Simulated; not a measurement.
# The cost of calculations on C2H6ClOY

C2H6ClOY (SMILES C[O][Y]([CH3])[Cl]) has 11 atoms, and is taken here as neutral and with spin multiplicity 1. A run at the CCSD(T)/def2-TZVPP level (275 basis functions) needed 1.8 min, on 4 threads of an AMD EPYC 9R45 (Zen 5). Every run below took under five minutes.

Neighbour distances include: Y–Cl 2.49 Å, Y–O 1.99 Å, Y–C 2.35 Å, C–O 1.39 Å. Single points, computed with an electronic-structure code. Settings: core potential. Hardware for each run: 4 threads of an AMD EPYC 9R45 (Zen 5).

| Method | Basis | Energy (hartree) | Correlation energy (hartree) | HOMO–LUMO gap (eV) | Dipole (D) | Wall time | Notes |
| --- | --- | --- | --- | --- | --- | --- | --- |
| LDA | def2-TZVPP (275 functions) | −650.87970 | – | 2.73 | – | 0.65 s |  |
| revPBE-D4 | def2-TZVPP (275 functions) | −653.70036 | – | 2.80 | – | 0.95 s |  |
| B97M-V | def2-TZVPP (275 functions) | −653.65877 | – | 3.19 | – | 4.2 s |  |
| r²SCAN-D4 | def2-TZVPP (275 functions) | −653.68585 | – | 3.42 | 3.30 | 2.0 s | also forces |
| HSE06-D4 | def2-TZVPP (275 functions) | −653.42928 | – | 4.00 | – | 1.6 s |  |
| PBE0-D4 | def2-TZVPP (275 functions) | −653.44723 | – | 4.77 | – | 1.4 s |  |
| r²SCAN0-D4 | def2-TZVPP (275 functions) | −653.63617 | – | 5.20 | – | 2.2 s |  |
| B2PLYP | def2-TZVPP (275 functions) | −653.45219 | – | – | – | 2.7 s | 8 frozen orbitals |
| MP2 | def2-QZVPP (502 functions) | −652.87956 | −1.15209 | – | – | 8.5 s | 8 frozen orbitals |
| RPA@PBE | def2-TZVPP (275 functions) | −653.31209 | −1.67185 | – | – | 3.2 s | 8 frozen orbitals |
| CCSD(T) | def2-TZVPP (275 functions) | −652.83186 | −1.12805 | – | – | 1.8 min | 8 frozen orbitals |

On like hardware and at like settings, B2PLYP/def2-TZVPP took about 0.65 times as long as B97M-V/def2-TZVPP, RPA@PBE/def2-TZVPP about 0.77 times and CCSD(T)/def2-TZVPP about 26 times. A ratio under one can come from fewer iterations or a quieter host. No ratio to B97M-V/def2-TZVPP is drawn for MP2/def2-QZVPP, since the runs differ in settings.

The CCSD(T)/def2-TZVPP run was launched with `dft run in.yaml --threads 4 --pin off --events-out ev --progress --plain --max-ram 10444MiB`.

Each time is the wall time of a single run on a shared host, where other jobs can slow it. The times of the program are those of a development build of December 2026. Unless noted, its times include a search for a lower state from other starts. The results hold for the settings shown, and need not be converged.
